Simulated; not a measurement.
# C5H9BSSi at 3 levels of theory: results, times and hardware

C5H9BSSi (SMILES CSB[SiH]1C=CC=C1) has 17 atoms, and is taken here as neutral and with spin multiplicity 1. A run at the CCSD(T)/def2-SVP level (165 basis functions) finished in 16 s, on 4 threads of an AMD EPYC 9R45 (Zen 5). Every run below took under a minute.

Neighbour distances include: C–S 1.83 Å, B–S 1.76 Å, Si–C 1.89 Å, B–Si 2.03 Å. Single points, run with an electronic-structure code. Each run used 4 threads of an AMD EPYC 9R45 (Zen 5).
- MP2 (def2-TZVPP, 396 functions; 16 frozen orbitals): 6.3 s; energy −907.00681 hartree, correlation energy −1.20041 hartree
- CCSD(T) (def2-SVP, 165 functions; 16 frozen orbitals): 16 s; energy −906.42687 hartree, correlation energy −1.09974 hartree

No ratio is drawn from the two times, since the runs differ in settings.

Another geometry was used too. Neighbour distances include: C–S 1.83 Å, B–S 1.75 Å, Si–C 1.89 Å, B–Si 1.96 Å. Single point, run with an electronic-structure code. Settings: def2-SVP (165 functions); no search from other starts. r²SCAN-D4 took 0.94 s on 4 threads of an AMD EPYC 9R45 (Zen 5). Result: energy −907.89251 hartree.

The CCSD(T)/def2-SVP run was launched with `dft run input.yaml --threads 4 --pin off --max-ram 7830MiB --events-out events.jsonl --progress --plain --runs-dir runs`.

Each time is the wall time of a single run on a shared host, where other jobs can slow it. The times of the program are those of a development build of December 2026. Unless noted, its times include a search for a lower state from other starts. Results belong to these settings; their convergence is not shown here.
